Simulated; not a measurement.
# The cost of calculations on EuHgPb

The system is a crystal of composition EuHgPb. A relaxation of cell and atoms at the r²SCAN level (6 atoms, 9×9×4 k mesh) needed 3.2 min, on 8 threads of an Arm Neoverse V1. Every run below took under five minutes.

Starting cell: 6 atoms, space group P6_3mc, edges of 5.047, 5.047 and 8.039 Å, angles of 90°, 90° and 120°, 29.56 Å³ per atom. Relaxations of cell and atoms, computed with an electronic-structure code. Further output: populations and fields on a grid. Settings: a 9×9×4 k mesh; spin-polarised.

| Method | Basis | Relaxed volume (Å³/atom) | Gap (eV) | Net moment (μB) | Wall time | Hardware |
| --- | --- | --- | --- | --- | --- | --- |
| PBE | PAW, 420 eV | 30.03 | none | 14.05 | 46 s | 8 threads, Intel Xeon Platinum 8488C (Sapphire Rapids) |
| PBEsol | PAW, 420 eV | 27.81 | none | 14.01 | 54 s | 8 threads, Intel Xeon Platinum 8488C (Sapphire Rapids) |
| r²SCAN | PAW, 500 eV | 29.20 | none | 14.04 | 3.2 min | 8 threads, Arm Neoverse V1 |

No ratio to PBE is drawn for r²SCAN, since the runs differ in hardware and settings.

The r²SCAN run was launched with `dft run input.yaml --threads 8 --pin off --max-ram 14336MiB --backend cpu --events-out ev --progress --plain --runs-dir out`.

Each time is the wall time of a single run on a shared host, where other jobs can slow it. The program was a development build of December 2026, and later builds may differ in speed. Some runs may not have reached the lowest state. Results belong to these settings; their convergence is not shown here.
